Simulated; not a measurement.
# What PBE and CCSD(T) cost for C2H4S

C2H4S has 7 atoms, and is taken here as neutral and with spin multiplicity 1. A run at the CCSD(T)/def2-TZVPP level (160 basis functions) took 25 s, on 2 threads of an AMD EPYC 9R14 (Zen 4). Every run below took under a minute.

Neighbour distances: C–S 1.73 Å, C–C 1.33 Å, S–H 1.34 to 1.40 Å, C–H 1.09 Å. Single points, computed with an electronic-structure code. Settings: def2-TZVPP (160 functions). Hardware for each run: 2 threads of an AMD EPYC 9R14 (Zen 4).

| Method | Energy (hartree) | Correlation energy (hartree) | HOMO–LUMO gap (eV) | Wall time | Notes |
| --- | --- | --- | --- | --- | --- |
| PBE-D4 | −476.44194 | – | – | 3.7 s |  |
| r²SCAN-D4 | −476.63668 | – | – | 4.5 s |  |
| B3LYP-D4 | −476.74234 | – | – | 7.5 s |  |
| PBE0-D4 | −476.47593 | – | 5.71 | 5.5 s |  |
| ωB97M-V | −476.64210 | – | – | 11 s |  |
| CCSD(T) | −476.05932 | −0.57674 | – | 25 s | 7 frozen orbitals |

With matching settings and hardware, r²SCAN-D4 took about 1.2 times as long as PBE-D4, ωB97M-V about 2.9 times and CCSD(T) about 6.7 times.

The CCSD(T) run was launched with `dft run in.yaml --threads 2 --pin off --events-out ev --progress --plain --max-ram 4352MiB`.

Times are wall-clock times, each measured once on a shared host, where other jobs can slow it. The program was a development build of December 2026, and later builds may differ in speed. Unless noted, its times include a search for a lower state from other starts. The results hold for the settings shown, and need not be converged.
